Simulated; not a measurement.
Timings for BrF: PBE, CCSD(T) and more

BrF has 2 atoms, and is taken here as neutral and with spin multiplicity 5, which need not be its ground state. A run at the CCSD(T)/def2-TZVPP level (79 basis functions) needed 91 s, on 1 thread of an AMD EPYC 7R13 (Zen 3).

Neighbour distances: Br–F 2.07 Å. Single points, run with an electronic-structure code.

Method   Basis                       Energy (hartree)  Correlation energy (hartree)  Wall time  Hardware                         Notes
BLYP     def2-QZVPP (146 functions)  −2673.60253       –                             35 s       1 thread, Arm Neoverse V2        unrestricted
PBE      def2-QZVPP (146 functions)  −2673.09882       –                             30 s       1 thread, Arm Neoverse V2        unrestricted
B97M-V   def2-QZVPP (146 functions)  −2673.04799       –                             2.6 min    1 thread, Arm Neoverse V2        unrestricted
r²SCAN   def2-QZVPP (146 functions)  −2673.49374       –                             59 s       1 thread, Arm Neoverse V2        unrestricted
HF       def2-QZVPP (146 functions)  −2671.41960       –                             64 s       1 thread, Arm Neoverse V2        unrestricted
B3LYP    def2-QZVPP (146 functions)  −2673.58146       –                             38 s       1 thread, Arm Neoverse V2        unrestricted
PBE0     def2-QZVPP (146 functions)  −2673.15573       –                             11 s       1 thread, Arm Neoverse V2        unrestricted
ωB97M-V  def2-QZVPP (146 functions)  −2673.36842       –                             32 s       1 thread, Arm Neoverse V2        unrestricted
B2PLYP   def2-QZVPP (146 functions)  −2673.07748       –                             71 s       1 thread, Arm Neoverse V2        15 frozen orbitals; unrestricted
CCSD(T)  def2-TZVPP (79 functions)   −2671.71789       −0.40705                      91 s       1 thread, AMD EPYC 7R13 (Zen 3)  15 frozen orbitals; restricted open-shell

No ratio to PBE/def2-QZVPP is drawn for the higher levels, because of different hardware or settings or searches for a lower state. The T1 diagnostic reaches 0.050, so coupled cluster is less dependable here than usual.

The CCSD(T)/def2-TZVPP run was launched with:
    dft run in.yaml --threads 1 --pin off --events-out ev --progress --plain --max-ram 2816MiB --backend cpu

Times are wall-clock times, each measured once on a shared host, where other jobs can slow it. The times of the program are those of a development build of December 2026. Unless noted, its times include a search for a lower state from other starts. Results belong to these settings; their convergence is not shown here.
